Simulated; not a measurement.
C2H8GeOSe at 8 levels of theory: results, times and hardware

C2H8GeOSe (SMILES C[O][GeH]([CH3])[SeH]) has 13 atoms, and is taken here as neutral and with spin multiplicity 1. A run at the CCSD(T)/def2-TZVPP level (301 basis functions) took 23 s, on one NVIDIA H100 GPU and 2 threads of an AMD EPYC 7R13 (Zen 3). Every run below took under a minute.

Neighbour distances include: Ge–Se 2.36 Å, Ge–O 1.78 Å, Ge–C 1.94 Å, C–O 1.41 Å. Single points, run with an electronic-structure code. Each one ran with one NVIDIA H100 GPU and 2 threads of an AMD EPYC 7R13 (Zen 3).

Method     Basis                       Energy (hartree)  Correlation energy (hartree)  HOMO–LUMO gap (eV)  Dipole (D)  Wall time  Notes
PBE-D4     def2-TZVPP (301 functions)  −4634.05431       –                             5.05                2.04        12 s       also forces
r²SCAN-D4  def2-TZVPP (301 functions)  −4634.81504       –                             5.59                2.14        13 s       also forces
PBE0-D4    def2-TZVPP (301 functions)  −4634.20152       –                             7.12                –           15 s
ωB97M-V    def2-TZVPP (301 functions)  −4634.59014       –                             11.16               2.10        14 s       also forces
ωB97X-V    def2-TZVPP (301 functions)  −4634.46178       –                             11.51               –           14 s
B2PLYP     def2-TZVPP (301 functions)  −4634.04439       –                             –                   –           12 s       21 frozen orbitals
MP2        def2-QZVPP (589 functions)  −4632.41213       −1.73459                      –                   –           16 s       21 frozen orbitals
CCSD(T)    def2-TZVPP (301 functions)  −4631.78709       −1.20623                      –                   –           23 s       21 frozen orbitals

No ratio to PBE-D4/def2-TZVPP is drawn for the higher levels, because of different settings or a GPU on a shared host. A busy host probably lengthened these runs.

The CCSD(T)/def2-TZVPP run was launched with:
    dft run in.yaml --threads 2 --pin off --events-out ev --progress --plain --max-ram 32768MiB --backend cuda --devices 0, --max-vram 18GiB

Times are wall-clock times, each measured once on a shared host, where other jobs can slow it. Other jobs may have used the GPU too. The times of the program are those of a development build of December 2026. Unless noted, its times include a search for a lower state from other starts. The results hold for the settings shown, and need not be converged.
